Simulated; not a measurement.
# MgGe2N2: results and run times by method

The system is a crystal of composition MgGe2N2. A run at the r²SCAN level (5 atoms, 12×12×4 k mesh) needed 18 s, on 1 thread of an Intel Xeon Platinum 8259CL (Cascade Lake). Every run below took under a minute.

Cell: 5 atoms, space group P-3m1, edges of 3.048, 3.048 and 9.033 Å, angles of 90°, 90° and 120°, 14.54 Å³ per atom. Single points, computed with an electronic-structure code. Settings: a 12×12×4 k mesh; no spin polarisation. Each one ran with 1 thread of an Intel Xeon Platinum 8259CL (Cascade Lake).

| Method | Basis | Gap (eV) | Pressure (GPa) | Largest force (eV/Å) | Wall time | Notes |
| --- | --- | --- | --- | --- | --- | --- |
| PBE | PAW, 420 eV | 1.45 | – | – | 19 s | started from an earlier run; also bands on a path |
| r²SCAN | PAW, 500 eV | 1.77 | −3.5 | 0.413 | 18 s | also forces and stress |

No cost ratio is given, since the runs differ in settings.

The r²SCAN run was launched with `dft run input.yaml --threads 1 --pin off --max-ram 2560MiB --backend cpu --events-out ev --progress --plain --runs-dir out`.

Each time is the wall time of a single run on a host shared with other jobs, which makes it rough. The program was a development build of December 2026, and later builds may differ in speed. Gaps are read on the k mesh, which can miss the band edges. The results hold for the settings shown, and need not be converged.
